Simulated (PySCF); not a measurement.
# C6H8F2O: results and run times by method

C6H8F2O has 17 atoms, and is taken here as neutral and with spin multiplicity 1. A TDDFT calculation at the PBE0/def2-SVPD level (253 basis functions) needed 71 s in PySCF, on 1 thread of an Arm Neoverse V1. Every run below took under five minutes.

Neighbour distances: C–F 1.34 to 1.36 Å, C–O 1.35 to 1.41 Å, C–C 1.53 to 1.84 Å, C–H 1.08 to 1.11 Å. TDDFT calculations with polarisability, run with PySCF 2.14.0 (with in-house routines). Settings: def2-SVPD (253 functions); density fitting. Hardware for each run: 1 thread of an Arm Neoverse V1.
- PBE (3 singlets and 5 triplets; Tamm–Dancoff): 55 s; lowest singlet excitation 7.18 eV, HOMO–LUMO gap 7.16 eV
- PBE0 (6 singlets and 2 triplets; also fields on a grid): 71 s; lowest singlet excitation 8.26 eV, HOMO–LUMO gap 9.31 eV

No cost ratio is given, since the runs differ in settings.

Times are wall-clock times, each measured once on a host shared with other jobs, which makes it rough. Results belong to these settings; their convergence is not shown here.
